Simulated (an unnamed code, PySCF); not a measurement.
# C6H5ClSi at 3 levels of theory: results, times and hardware

C6H5ClSi (SMILES C#CC1=CC=C(Cl)[SiH2]1) has 13 atoms, and is taken here as neutral and with spin multiplicity 1. An NMR calculation at the PBE0/pcSseg-1 level (175 basis functions) finished in PySCF.

Neighbour distances include: C–Cl 1.72 Å, Si–C 1.90 Å, C–C 1.20 to 1.44 Å, Si–H 1.46 Å. Single points, computed with the unnamed code. Each one ran with 2 threads of an Arm Neoverse V2.
- r²SCAN-D4 (def2-SVP, 145 functions; no search from other starts): 4.5 s; energy −980.63480 hartree, HOMO–LUMO gap 2.64 eV
- HF (STO-3G, 53 functions): 0.32 s; energy −967.39665 hartree

No cost ratio is given, since the runs differ in settings.

Neighbour distances include: C–Cl 1.72 Å, Si–C 1.90 Å, C–C 1.20 to 1.44 Å, Si–H 1.46 Å. NMR calculation with field gradients, a triplet excitation and fields on a grid, run with PySCF 2.14.0 (with in-house routines). Settings: pcSseg-1 (175 functions); density fitting; PBE0. Result: mean C shielding 57.7 ppm, mean H shielding 26.35 ppm, HOMO–LUMO gap 4.15 eV.

The r²SCAN-D4/def2-SVP run was launched with `dft run input.yaml --threads 2 --pin off --max-ram 5220MiB --events-out events.jsonl --progress --plain --runs-dir runs`.

Times are wall-clock times, each measured once on a shared host, where other jobs can slow it. The unnamed code was a development build of December 2026, and later builds may differ in speed. Unless noted, its times include a search for a lower state from other starts. Results belong to these settings; their convergence is not shown here.
